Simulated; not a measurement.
# The cost of calculations on TaCl3F

The system is a crystal of composition TaCl3F. A run at the r²SCAN level (10 atoms, 6×6×4 k mesh) took 2.6 min, on 1 thread of an Arm Neoverse V1.

Cell: 10 atoms, space group Cm, edges of 7.449, 7.449 and 9.097 Å, angles of 126.9°, 126.9° and 54.1°, 30.21 Å³ per atom. Single points, computed with an electronic-structure code. Settings: a 6×6×4 k mesh; no spin polarisation. Hardware for each run: 1 thread of an Arm Neoverse V1.

| Method | Basis | Gap (eV) | Pressure (GPa) | Largest force (eV/Å) | Wall time | Notes |
| --- | --- | --- | --- | --- | --- | --- |
| PBE | PAW, 420 eV | 1.63 | – | – | 4.7 min | started from an earlier run; also bands on a path |
| r²SCAN | PAW, 500 eV | 1.93 | −1.2 | 0.489 | 2.6 min | also forces and stress |

No cost ratio is given, since the runs differ in settings.

The r²SCAN run was launched with `dft run input.yaml --threads 1 --pin off --max-ram 2560MiB --backend cpu --events-out ev --progress --plain --runs-dir out`.

Times are wall-clock times, each measured once on a shared host, where other jobs can slow it. The program was a development build of December 2026, and later builds may differ in speed. Gaps are read on the k mesh, which can miss the band edges. Results belong to these settings; their convergence is not shown here.
